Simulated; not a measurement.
# BeGa35N36H at 3 levels of theory: results, times and hardware

The system is a supercell of composition BeGa35N36H. A run at the HSE06 level (73 atoms, 1×1×1 shifted k mesh) finished in 20 s, on one NVIDIA H100 GPU and 4 threads of an AMD EPYC 7R13 (Zen 3), building on an earlier run. Every run below took under a minute.

Cell: 73 atoms, edges of 9.656, 9.656 and 10.487 Å, angles of 90°, 90° and 120°, 11.60 Å³ per atom. Single points with forces, computed with an electronic-structure code. Settings: no spin polarisation. Each one ran with one NVIDIA H100 GPU and 4 threads of an AMD EPYC 7R13 (Zen 3).

| Method | Basis | k mesh | Gap (eV) | Largest force (eV/Å) | Wall time | Notes |
| --- | --- | --- | --- | --- | --- | --- |
| PBE | PAW (an earlier set), 420 eV | 2×2×2 shifted | 2.75 | 0.146 | 9.6 s | started from an earlier run; also populations and analysis of states |
| r²SCAN | PAW (an earlier set), 500 eV | 2×2×2 shifted | 3.15 | 0.501 | 6.6 s |  |
| HSE06 | PAW (an earlier set), 420 eV | 1×1×1 shifted | 4.83 | 0.463 | 20 s | started from an earlier run; also populations and analysis of states |

No ratio to PBE is drawn for r²SCAN or HSE06, since the runs differ in settings.

Each time is the wall time of a single run on a host shared with other jobs, which makes it rough. Other jobs may have used the GPU too. The program was a development build of December 2026, and later builds may differ in speed. Gaps lie between the cell's highest filled and lowest empty level on the k mesh. The 1×1×1 mesh is coarse, and a denser one would cost more. The results hold for the settings shown, and need not be converged.
